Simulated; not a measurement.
# What HF and r²SCAN cost for AlSiH7SO

AlSiH7SO has 11 atoms, and is taken here as neutral and with spin multiplicity 1. A run at the r²SCAN-D4/def2-SVP level (103 basis functions) finished in 2.2 s, on 2 threads of an Arm Neoverse V1.

Neighbour distances include: Al–S 2.43 Å, Si–O 1.52 Å, S–H 1.33 to 1.36 Å, Si–H 1.45 to 1.46 Å. No bond of normal length joins AlH5S and SiH2O, which come within 1.69 Å. Single points, run with an electronic-structure code. Each run used 2 threads of an Arm Neoverse V1.
- r²SCAN-D4 (def2-SVP, 103 functions; no search from other starts): 2.2 s; energy −1009.04681 hartree
- HF (STO-3G, 39 functions): 0.16 s; energy −995.58681 hartree

No ratio is drawn from the two times, since the runs differ in settings.

The r²SCAN-D4/def2-SVP run was launched with `dft run input.yaml --threads 2 --pin off --max-ram 4350MiB --events-out events.jsonl --progress --plain --runs-dir runs`.

Times are wall-clock times, each measured once on a shared host, where other jobs can slow it. The times of the program are those of a development build of December 2026. Unless noted, its times include a search for a lower state from other starts. Results belong to these settings; their convergence is not shown here.
